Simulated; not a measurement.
# The cost of calculations on CH6Ge2Si

CH6Ge2Si has 10 atoms, and is taken here as neutral and with spin multiplicity 1. A run at the r²SCAN-D4/def2-SVP level (126 basis functions) needed 3.3 s, on 2 threads of an Arm Neoverse V1. Every run below took under ten seconds.

Neighbour distances include: Ge–Ge 2.56 Å, Ge–Si 2.50 to 2.62 Å, Ge–C 1.98 Å, Si–C 1.93 Å. Single points, computed with an electronic-structure code. Each one ran with 2 threads of an Arm Neoverse V1.

| Method | Basis | Energy (hartree) | Wall time | Notes |
| --- | --- | --- | --- | --- |
| r²SCAN-D4 | def2-SVP (126 functions) | −4484.45864 | 3.3 s | no search from other starts |
| HF | STO-3G (56 functions) | −4429.91740 | 0.42 s |  |

No ratio is drawn from the two times, since the runs differ in settings.

The r²SCAN-D4/def2-SVP run was launched with `dft run input.yaml --threads 2 --pin off --max-ram 4350MiB --events-out events.jsonl --progress --plain --runs-dir runs`.

Each time is the wall time of a single run on a host shared with other jobs, which makes it rough. The program was a development build of December 2026, and later builds may differ in speed. Unless noted, its times include a search for a lower state from other starts. Results belong to these settings; their convergence is not shown here.
